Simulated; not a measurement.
# What LC-ωPBE and HSE06 cost for C2H3FSi

C2H3FSi has 7 atoms, and is taken here with a charge of −1 and with spin multiplicity 2. A run at the HSE06-D4/x2c-TZVPPall level (177 basis functions) took 56 s, on 2 threads of an Arm Neoverse V1. Every run below took under five minutes.

Neighbour distances: Si–C 1.82 Å, C–F 1.27 Å, C–C 1.20 Å, Si–H 1.48 Å. Single points with forces, computed with an electronic-structure code. Each one ran with 2 threads of an Arm Neoverse V1.
- HSE06-D4 (x2c-TZVPPall, 177 functions; unrestricted): 56 s; energy −467.65834 hartree
- LC-ωPBE (def2-TZVP, 148 functions; restricted open-shell): 67 s; energy −467.04327 hartree

No ratio is drawn from the two times, since the runs differ in settings.

The HSE06-D4/x2c-TZVPPall run was launched with `dft run in.yaml --threads 2 --pin off --events-out ev --progress --plain --max-ram 4352MiB`.

Times are wall-clock times, each measured once on a shared host, where other jobs can slow it. The program was a development build of December 2026, and later builds may differ in speed. Unless noted, its times include a search for a lower state from other starts. Results belong to these settings; their convergence is not shown here.
